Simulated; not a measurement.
# How long does r²SCAN take for LiMgSb?

The system is a crystal of composition LiMgSb. A relaxation of cell and atoms at the r²SCAN level (3 atoms, 8×8×8 k mesh) needed 25 s, on 1 thread of an Arm Neoverse V2. Every run below took under a minute.

Starting cell: 3 atoms, space group F-43m, edges of 4.684 Å, angles of 60°, 24.22 Å³ per atom. Relaxations of cell and atoms, run with an electronic-structure code. Settings: an 8×8×8 k mesh; no spin polarisation.

| Method | Basis | Relaxed volume (Å³/atom) | Gap (eV) | Wall time | Hardware |
| --- | --- | --- | --- | --- | --- |
| PBE | PAW, 420 eV | 24.66 | 1.20 | 17 s | 1 thread, Arm Neoverse V1 |
| r²SCAN | PAW, 500 eV | 24.33 | 1.54 | 25 s | 1 thread, Arm Neoverse V2 |

No cost ratio is given, since the runs differ in hardware and settings.

The r²SCAN run was launched with `dft run input.yaml --threads 1 --pin off --max-ram 2560MiB --backend cpu --events-out ev --progress --plain --runs-dir out`.

Times are wall-clock times, each measured once on a shared host, where other jobs can slow it. The program was a development build of December 2026, and later builds may differ in speed. Gaps are read on the k mesh, which can miss the band edges. The results hold for the settings shown, and need not be converged.
